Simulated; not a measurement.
# Si2H2F2 at 8 levels of theory: results, times and hardware

Si2H2F2 has 6 atoms, and is taken here as neutral and with spin multiplicity 1. A run at the CCSD(T)/def2-TZVPP level (174 basis functions) needed 56 s, on 2 threads of an Intel Xeon at 2.5 GHz. Every run below took under five minutes.

Neighbour distances: Si–Si 2.21 Å, Si–F 1.58 to 1.59 Å, Si–H 1.53 to 1.66 Å. Single points, computed with an electronic-structure code. Settings: def2-TZVPP (174 functions). Hardware for each run: 2 threads of an Intel Xeon at 2.5 GHz.

| Method | Energy (hartree) | Correlation energy (hartree) | HOMO–LUMO gap (eV) | Wall time | Notes |
| --- | --- | --- | --- | --- | --- |
| PBE-D4 | −779.56849 | – | – | 2.9 s |  |
| r²SCAN-D4 | −779.91477 | – | – | 6.0 s |  |
| B3LYP-D4 | −780.09534 | – | – | 5.5 s |  |
| PBE0-D4 | −779.61609 | – | 6.22 | 4.3 s |  |
| ωB97M-V | −779.96057 | – | – | 13 s |  |
| CCSD(T) | −778.85431 | −0.78508 | – | 56 s | 12 frozen orbitals |

At the same numerical settings on the same kind of machine, r²SCAN-D4 took about 2.1 times as long as PBE-D4, ωB97M-V about 4.4 times and CCSD(T) about 20 times.

Neighbour distances at the start: Si–Si 2.22 Å, Si–F 1.61 Å, Si–H 1.48 Å. Geometry optimisations, run with an electronic-structure code.

| Method | Basis | Energy (hartree) | Dipole (D) | Wall time | Hardware | Notes |
| --- | --- | --- | --- | --- | --- | --- |
| BLYP-D4 | def2-SVP (74 functions) | −779.57306 | 0.57 | 9.8 s | 1 thread, Intel Xeon Platinum 8488C (Sapphire Rapids) |  |
| r²SCAN | STO-3G (30 functions) | −770.14148 | 0.86 | 15 s | 1 thread, Arm Neoverse N1 | no search from other starts |
| PBE0-D4 | def2-TZVP (148 functions) | −779.61418 | 0.36 | 2.3 min | 2 threads, Intel Xeon at 2.5 GHz |  |

No ratio to BLYP-D4/def2-SVP is drawn for r²SCAN/STO-3G or PBE0-D4/def2-TZVP, since the runs differ in hardware and settings.

The CCSD(T)/def2-TZVPP run was launched with `dft run in.yaml --threads 2 --pin off --events-out ev --progress --plain --max-ram 4352MiB`.

Each time is the wall time of a single run on a host shared with other jobs, which makes it rough. The program was a development build of December 2026, and later builds may differ in speed. Unless noted, its times include a search for a lower state from other starts. Results belong to these settings; their convergence is not shown here.
